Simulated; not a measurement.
# How long does HSE06 take for Ga3PN2?

The system is a crystal of composition Ga3PN2. A run at the HSE06 level (6 atoms, 6×6×6 k mesh) finished in 3.4 min, on 4 threads of an Arm Neoverse V2. Every run below took under five minutes.

Cell: 6 atoms, space group I-4m2, edges of 7.526 Å, angles of 153.7°, 153.7° and 37.6°, 13.95 Å³ per atom. Single points with forces, stress and bands on a path, run with an electronic-structure code. Settings: no spin polarisation. Hardware for each run: 4 threads of an Arm Neoverse V2.
- PBE (plane waves to 420 eV with PAW; 10×10×10 mesh): 9.9 s; no gap, pressure 4.5 GPa, largest force 0.033 eV/Å
- r²SCAN (plane waves to 500 eV with PAW; 10×10×10 mesh; also fields on a grid): 27 s; gap 0.21 eV, pressure 0.0 GPa, largest force 0.001 eV/Å
- HSE06 (plane waves to 420 eV with PAW; 6×6×6 mesh): 3.4 min; gap 0.73 eV, pressure 0.2 GPa, largest force 0.119 eV/Å

No ratio to PBE is drawn for r²SCAN or HSE06, since the runs differ in settings.

Starting cell: 6 atoms, space group I-4m2, edges of 7.631 Å, angles of 153.8°, 153.8° and 37.4°, 14.42 Å³ per atom. Relaxation of cell and atoms, run with an electronic-structure code. Settings: plane waves to 500 eV with PAW; a 10×10×10 k mesh; no spin polarisation. r²SCAN took 69 s on 4 threads of an Arm Neoverse V2. Result: relaxed volume 13.95 Å³/atom, gap 0.21 eV.

The HSE06 run was launched with `dft run input.yaml --threads 4 --pin off --max-ram 6451MiB --backend cpu --events-out ev --progress --plain --runs-dir out`.

Times are wall-clock times, each measured once on a shared host, where other jobs can slow it. The program was a development build of December 2026, and later builds may differ in speed. Gaps are read on the k mesh, which can miss the band edges. The results hold for the settings shown, and need not be converged.
